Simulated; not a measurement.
# In31GeO48 at 2 levels of theory: results, times and hardware

The system is a supercell of composition In31GeO48 with a charge of −1 per cell. A run at the HSE06 level (80 atoms, 1×1×1 shifted k mesh) needed 27 s, on one NVIDIA GB200 GPU and 8 threads of an Arm Neoverse V2.

Cell: 80 atoms, edges of 10.161 Å, angles of 90°, 13.12 Å³ per atom. Single point with forces, populations and analysis of states, run with an electronic-structure code. Settings: plane waves to 420 eV with PAW; a 1×1×1 shifted k mesh; no spin polarisation; symmetry off. HSE06 took 27 s on one NVIDIA GB200 GPU and 8 threads of an Arm Neoverse V2. Result: gap 1.69 eV, largest force 0.142 eV/Å.

At one k point in this cell, the results of HSE06 may be off.

Starting cell: 80 atoms, edges of 10.161 Å, angles of 90°, 13.12 Å³ per atom. Its atoms' positions may differ from those above. Relaxation of the atoms, run with an electronic-structure code. Further output: populations. Settings: plane waves to 420 eV with PAW; a 1×1×1 shifted k mesh; no spin polarisation; symmetry off. PBEsol took 5.5 s on one NVIDIA GB200 GPU and 8 threads of an Arm Neoverse V2. Result: gap 1.43 eV.

The HSE06 run was launched with `dft run in.yaml --threads 8 --pin off --max-ram 118750MiB --runs-dir r --events-out ev --progress --plain --backend cuda --devices 0, --max-vram 170GiB`.

Times are wall-clock times, each measured once on a host shared with other jobs, which makes it rough. Other jobs may have used the GPU too. The program was a development build of December 2026, and later builds may differ in speed. Gaps lie between the cell's highest filled and lowest empty level on the k mesh. The results hold for the settings shown, and need not be converged.
